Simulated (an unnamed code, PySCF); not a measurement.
C5H5FN2: results and run times by method

C5H5FN2 (SMILES C=Cc1cnc(F)[nH]1) has 13 atoms, and is taken here as neutral and with spin multiplicity 1. A run at the CCSD(T)/def2-SVP level (137 basis functions) took 56 s in the unnamed code, on 2 threads of an Arm Neoverse V2.

Neighbour distances include: C–F 1.32 Å, C–N 1.29 to 1.38 Å, C–C 1.33 to 1.44 Å, N–H 1.01 Å. NMR calculations, computed with PySCF 2.14.0 (with in-house routines). Settings: pcSseg-1 (161 functions); density fitting. Each run used 1 thread of an Arm Neoverse V2.

Method  Mean C shielding (ppm)  Mean H shielding (ppm)  HOMO–LUMO gap (eV)
OPBE    62.4                    25.35                   3.68
PBE0    54.1                    25.33                   5.47

Another geometry was used too. Neighbour distances include: C–F 1.32 Å, C–N 1.30 to 1.39 Å, C–C 1.35 to 1.44 Å, N–H 1.01 Å. Single points, computed with the unnamed code. Hardware for each run: 2 threads of an Arm Neoverse V2.

Method   Basis                       Energy (hartree)  Correlation energy (hartree)  Wall time  Notes
MP2      def2-TZVPP (318 functions)  −402.14326        −1.43112                      17 s       8 frozen orbitals
CCSD(T)  def2-SVP (137 functions)    −401.48836        −1.23792                      56 s       8 frozen orbitals

No cost ratio is given, since the runs differ in settings.

Neighbour distances include: C–F 1.32 Å, C–N 1.29 to 1.38 Å, C–C 1.33 to 1.44 Å, N–H 1.01 Å. Single point, computed with the unnamed code. Settings: def2-SVP (137 functions); no search from other starts. r²SCAN-D4 took 3.3 s on 2 threads of an Arm Neoverse V2. Result: energy −402.34683 hartree, HOMO–LUMO gap 3.79 eV.

The CCSD(T)/def2-SVP run was launched with:
    dft run input.yaml --threads 2 --pin off --max-ram 5220MiB --events-out events.jsonl --progress --plain --runs-dir runs

Each time is the wall time of a single run on a host shared with other jobs, which makes it rough. The unnamed code was a development build of December 2026, and later builds may differ in speed. Unless noted, its times include a search for a lower state from other starts. The results hold for the settings shown, and need not be converged.
